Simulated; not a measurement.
# Timings for CH4AgSSi: HF and r²SCAN

CH4AgSSi (SMILES CS[SiH][Ag]) has 8 atoms, and is taken here as neutral and with spin multiplicity 2. A run at the r²SCAN-D4/def2-SVP level (101 basis functions) finished in 1.4 s, on 2 threads of an AMD EPYC 9B45 (Zen 5).

Neighbour distances include: Ag–Si 2.43 Å, Si–S 2.20 Å, C–S 1.82 Å, Si–H 1.49 Å. Single points, run with an electronic-structure code. Settings: unrestricted. Each run used 2 threads of an AMD EPYC 9B45 (Zen 5).

| Method | Basis | Energy (hartree) | Wall time | Notes |
| --- | --- | --- | --- | --- |
| r²SCAN-D4 | def2-SVP (101 functions) | −874.87838 | 1.4 s | no search from other starts; core potential |
| HF | STO-3G (54 functions) | −5865.06646 | 8.1 s |  |

No cost ratio is given, since the runs differ in settings. ⟨S²⟩ of the unrestricted determinant reaches 1.64, against 0.75 for a pure spin state.

The r²SCAN-D4/def2-SVP run was launched with `dft run input.yaml --threads 2 --pin off --max-ram 4350MiB --events-out events.jsonl --progress --plain --runs-dir runs`.

Times are wall-clock times, each measured once on a host shared with other jobs, which makes it rough. The times of the program are those of a development build of December 2026. Unless noted, its times include a search for a lower state from other starts. Results belong to these settings; their convergence is not shown here.
